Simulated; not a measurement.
# Timings for Zn5O5: PBE, PBE-QIDH and more

Zn5O5 has 10 atoms, and is taken here as neutral and with spin multiplicity 3, which need not be its ground state. A run at the PBE-QIDH/def2-SVP level (225 basis functions) needed 36 s, on 4 threads of an Arm Neoverse V2, building on an earlier run. Every run below took under a minute.

Neighbour distances: Zn–Zn 2.35 to 3.02 Å, Zn–O 1.79 to 2.25 Å, O–O 1.31 to 1.44 Å. Single points, run with an electronic-structure code. Settings: def2-SVP (225 functions); unrestricted; no search from other starts. Each run used 4 threads of an Arm Neoverse V2.

| Method | Energy (hartree) | Wall time | Notes |
| --- | --- | --- | --- |
| PBE-D4 | −9269.67794 | 10 s | started from an earlier run |
| PBE0-D4 | −9269.74483 | 21 s |  |
| PBE-QIDH | −9268.00116 | 36 s | 50 frozen orbitals; started from an earlier run |

No ratio to PBE-D4 is drawn for PBE0-D4 or PBE-QIDH, because of different settings or a start from an earlier run.

The PBE-QIDH run was launched with `dft run in.yaml --threads 4 --pin off --events-out ev --progress --plain --max-ram 6963MiB`.

Each time is the wall time of a single run on a host shared with other jobs, which makes it rough. The times of the program are those of a development build of December 2026. The results hold for the settings shown, and need not be converged.
